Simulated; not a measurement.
What BLYP and CCSD(T) cost for CH5NOSi

CH5NOSi (SMILES OC1N[SiH2]1) has 9 atoms, and is taken here as neutral and with spin multiplicity 1. A run at the CCSD(T)/def2-TZVPP level (205 basis functions) needed 98 s, on 2 threads of an Arm Neoverse V1. Every run below took under five minutes.

Neighbour distances include: Si–N 1.72 Å, Si–C 1.85 Å, C–O 1.40 Å, C–N 1.47 Å. Single points, computed with an electronic-structure code. Each run used 2 threads of an Arm Neoverse V1.

Method      Basis                        Energy (hartree)  Correlation energy (hartree)  HOMO–LUMO gap (eV)  Dipole (D)  Wall time  Notes
BLYP-D4     def2-TZVPP (205 functions)   −460.57800        –                             4.39                –           2.5 s
revPBE-D4   def2-TZVPP (205 functions)   −460.52491        –                             4.45                –           2.7 s
B97M-V      def2-TZVPP (205 functions)   −460.50910        –                             4.87                –           13 s
r²SCAN-D4   def2-TZVPP (205 functions)   −460.50013        –                             4.94                1.00        7.0 s      also forces
HSE06-D4    def2-TZVPP (205 functions)   −460.29336        –                             5.73                –           3.9 s
PBE0-D4     def2-TZVPP (205 functions)   −460.30870        –                             6.50                –           3.4 s
r²SCAN0-D4  def2-TZVPP (205 functions)   −460.47190        –                             6.83                –           6.5 s
PBE-QIDH    def2-TZVPP (205 functions)   −460.19235        –                             –                   –           7.0 s      8 frozen orbitals
MP2         def2-mTZVPP (119 functions)  −459.67349        −0.64044                      –                   –           1.4 s      8 frozen orbitals
RPA@PBE     def2-TZVPP (205 functions)   −460.19581        −1.19466                      –                   –           7.0 s      8 frozen orbitals
CCSD(T)     def2-TZVPP (205 functions)   −459.84792        −0.79653                      –                   –           98 s       8 frozen orbitals

With matching settings and hardware, PBE-QIDH/def2-TZVPP took about 2.8 times as long as BLYP-D4/def2-TZVPP, RPA@PBE/def2-TZVPP about 2.8 times and CCSD(T)/def2-TZVPP about 39 times. No ratio to BLYP-D4/def2-TZVPP is drawn for r²SCAN-D4/def2-TZVPP or MP2/def2-mTZVPP, since the runs differ in settings.

The CCSD(T)/def2-TZVPP run was launched with:
    dft run in.yaml --threads 2 --pin off --events-out ev --progress --plain --max-ram 4352MiB

Times are wall-clock times, each measured once on a host shared with other jobs, which makes it rough. The program was a development build of December 2026, and later builds may differ in speed. Unless noted, its times include a search for a lower state from other starts. The results hold for the settings shown, and need not be converged.
